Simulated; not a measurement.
# The cost of calculations on C2H4N2S

C2H4N2S (SMILES C=NC(=N)S) has 9 atoms, and is taken here as neutral and with spin multiplicity 1. A run at the CCSD(T)/def2-TZVPP level (222 basis functions) finished in 2.7 min, on 2 threads of an Arm Neoverse V2. Every run below took under five minutes.

Neighbour distances include: C–S 1.77 Å, C–N 1.26 to 1.40 Å, S–H 1.34 Å, N–H 1.02 Å. Single points, run with an electronic-structure code. Each run used 2 threads of an Arm Neoverse V2.

| Method | Basis | Energy (hartree) | Correlation energy (hartree) | HOMO–LUMO gap (eV) | Dipole (D) | Wall time | Notes |
| --- | --- | --- | --- | --- | --- | --- | --- |
| LDA | def2-TZVPP (222 functions) | −583.38755 | – | 3.30 | – | 1.6 s |  |
| revPBE-D4 | def2-TZVPP (222 functions) | −586.26484 | – | 3.44 | – | 2.8 s |  |
| B97M-V | def2-TZVPP (222 functions) | −586.24297 | – | 3.97 | – | 14 s |  |
| r²SCAN-D4 | def2-TZVPP (222 functions) | −586.22861 | – | 3.81 | 2.28 | 7.5 s | also forces |
| HSE06-D4 | def2-TZVPP (222 functions) | −585.98861 | – | 4.85 | – | 4.5 s |  |
| PBE0-D4 | def2-TZVPP (222 functions) | −586.00605 | – | 5.63 | – | 4.1 s |  |
| r²SCANh-D4 | def2-TZVPP (222 functions) | −586.21410 | – | 4.64 | – | 8.0 s |  |
| B2PLYP | def2-TZVPP (222 functions) | −586.08097 | – | – | – | 8.5 s | 9 frozen orbitals |
| MP2 | def2-QZVPP (418 functions) | −585.51104 | −0.95553 | – | – | 32 s | 9 frozen orbitals |
| RPA@PBE | def2-TZVPP (222 functions) | −585.90652 | −1.43124 | – | – | 8.5 s | 9 frozen orbitals |
| CCSD(T) | def2-TZVPP (222 functions) | −585.50517 | −0.96917 | – | – | 2.7 min | 9 frozen orbitals |

With matching settings and hardware, B2PLYP/def2-TZVPP took about 5.2 times as long as LDA/def2-TZVPP, RPA@PBE/def2-TZVPP about 5.2 times and CCSD(T)/def2-TZVPP about 98 times. No ratio to LDA/def2-TZVPP is drawn for r²SCAN-D4/def2-TZVPP or MP2/def2-QZVPP, since the runs differ in settings.

The CCSD(T)/def2-TZVPP run was launched with `dft run in.yaml --threads 2 --pin off --events-out ev --progress --plain --max-ram 4352MiB`.

Each time is the wall time of a single run on a shared host, where other jobs can slow it. The times of the program are those of a development build of December 2026. Unless noted, its times include a search for a lower state from other starts. The results hold for the settings shown, and need not be converged.
